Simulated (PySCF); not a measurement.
How long does B3LYP take for C7H11BO2?

C7H11BO2 (SMILES C#CC(C)B1OCCCO1) has 21 atoms, and is taken here as neutral and with spin multiplicity 1. An NMR calculation at the B3LYP/pcSseg-1 level (225 basis functions) took 33 s in PySCF, on 1 thread of an Arm Neoverse V2.

Neighbour distances include: C–O 1.41 Å, B–O 1.36 Å, C–C 1.21 to 1.53 Å, B–C 1.59 Å. NMR calculations, computed with PySCF 2.14.0 (with in-house routines). Settings: pcSseg-1 (225 functions); density fitting. Hardware for each run: 1 thread of an Arm Neoverse V2.

Method  Mean C shielding (ppm)  Mean H shielding (ppm)  HOMO–LUMO gap (eV)  Wall time  Notes
B3LYP   128.9                   29.05                   7.38                33 s
PBE0    134.4                   28.87                   8.00                34 s       continuum solvent, benzene

No ratio is drawn from the two times, since the runs differ in settings.

Times are wall-clock times, each measured once on a shared host, where other jobs can slow it. The results hold for the settings shown, and need not be converged.
